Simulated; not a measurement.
# Timings for CaCl2: PBE, G₀W₀@PBE and more

The system is a crystal of composition CaCl2. A run at the G₀W₀@PBE level (3 atoms, 6×6×4 k mesh) needed 84 s, on one NVIDIA H100 GPU and 2 threads of an AMD EPYC 7R13 (Zen 3).

Cell: 3 atoms, space group P-3m1, edges of 4.076, 4.076 and 5.748 Å, angles of 90°, 90° and 120°, 27.56 Å³ per atom. Single points, computed with an electronic-structure code. Settings: no spin polarisation.

| Method | Basis | k mesh | Gap (eV) | Pressure (GPa) | Largest force (eV/Å) | Correlation energy (eV/atom) | Wall time | Hardware | Notes |
| --- | --- | --- | --- | --- | --- | --- | --- | --- | --- |
| PBE | PAW, 420 eV | 6×6×4 | 5.23 | 1.4 | 0.010 | – | 1.0 s | 4 threads, Arm Neoverse V1 | also forces and stress |
| r²SCAN | PAW, 500 eV | 12×12×4 | 5.78 | 0.6 | 0.010 | – | 6.6 s | 4 threads, AMD EPYC (Zen 3) | also forces, stress, bands on a path and fields on a grid |
| HSE06 | PAW, 420 eV | 6×6×4 | 6.75 | 1.1 | 0.048 | – | 76 s | 4 threads, AMD EPYC (Zen 3) | also forces, stress and bands on a path |
| PBE0 | PAW, 420 eV | 6×6×4 | 7.51 | 1.0 | 0.054 | – | 72 s | 2 threads, Arm Neoverse V1 | also forces, stress and bands on a path |
| RPA@PBE | norm-conserving potentials, 925 eV | 6×6×2 | – | – | – | −12.933 | 11 min | 1 × NVIDIA H100 + 2 threads, AMD EPYC 7R13 (Zen 3) | response to 222 eV, extrapolated; also fields on a grid |
| G₀W₀@HSE06 | PAW, 420 eV | 6×6×4 | 8.61 | – | – | – | 89 s | 1 × NVIDIA H100 + 2 threads, AMD EPYC 7R13 (Zen 3) | 453 empty bands; screening to 180 eV; contour deformation |
| G₀W₀@PBE | PAW, 420 eV | 6×6×4 | 8.10 | – | – | – | 84 s | 1 × NVIDIA H100 + 2 threads, AMD EPYC 7R13 (Zen 3) | 879 empty bands; screening to 260 eV; contour deformation |
| G₀W₀@PBE0 | PAW, 420 eV | 6×6×4 | 8.83 | – | – | – | 1.7 min | 1 × NVIDIA H100 + 2 threads, AMD EPYC 7R13 (Zen 3) | 453 empty bands; screening to 180 eV; contour deformation |

No ratio to PBE is drawn for the higher levels, since the runs differ in hardware and settings. From PBE to HSE06 the gap goes from 5.23 to 6.75 eV. The 8.61 eV of G₀W₀@HSE06 is a quasiparticle gap; its starting point has 6.75 eV.

Starting cell: 3 atoms, space group P-3m1, edges of 4.079, 4.079 and 5.740 Å, angles of 90°, 90° and 120°, 27.57 Å³ per atom. Relaxations of cell and atoms, run with an electronic-structure code. Settings: a 6×6×4 k mesh; no spin polarisation. Hardware for each run: 2 threads of an Arm Neoverse V1.

| Method | Basis | Relaxed volume (Å³/atom) | Gap (eV) | Wall time | Notes |
| --- | --- | --- | --- | --- | --- |
| PBE-D4 | PAW, 420 eV | 27.76 | 5.24 | 4.9 s |  |
| r²SCAN+rVV10 | PAW, 500 eV | 27.56 | 5.74 | 20 s | also fields on a grid |

No ratio is drawn from the two times, since the runs differ in settings.

The r²SCAN+rVV10 run was launched with `dft run input.yaml --threads 2 --pin off --max-ram 2211MiB --backend cpu --events-out ev --progress --plain --runs-dir out`.

Each time is the wall time of a single run on a shared host, where other jobs can slow it. Other jobs may have used the GPU too. The program was a development build of December 2026, and later builds may differ in speed. Gaps are read on the k mesh, which can miss the band edges. The results hold for the settings shown, and need not be converged.
